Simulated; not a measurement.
# B26As27H at 3 levels of theory: results, times and hardware

The system is a supercell of composition B26As27H. A run at the HSE06 level (54 atoms, 1×1×1 shifted k mesh) took 21 s, on one NVIDIA H100 GPU and 2 threads of an AMD EPYC 7R13 (Zen 3), building on an earlier run.

Cell: 54 atoms, edges of 10.202 Å, angles of 60°, 13.90 Å³ per atom. Single points with forces, run with an electronic-structure code. Settings: no spin polarisation. Each one ran with one NVIDIA H100 GPU and 2 threads of an AMD EPYC 7R13 (Zen 3).
- PBE (plane waves to 420 eV with PAW (an earlier set); 2×2×2 shifted mesh; started from an earlier run; also populations and analysis of states): 6.3 s; gap 0.11 eV, largest force 0.030 eV/Å
- r²SCAN (plane waves to 500 eV with PAW (an earlier set); 2×2×2 shifted mesh): 8.6 s; gap 0.12 eV, largest force 0.355 eV/Å
- HSE06 (plane waves to 420 eV with PAW (an earlier set); 1×1×1 shifted mesh; started from an earlier run; also populations and analysis of states): 21 s; largest force 0.870 eV/Å

No ratio to PBE is drawn for r²SCAN or HSE06, since the runs differ in settings. At one k point in this cell, the results of HSE06 may be off.

Each time is the wall time of a single run on a shared host, where other jobs can slow it. Other jobs may have used the GPU too. The times of the program are those of a development build of December 2026. Gaps lie between the cell's highest filled and lowest empty level on the k mesh. The 1×1×1 mesh is coarse, and a denser one would cost more. The results hold for the settings shown, and need not be converged.
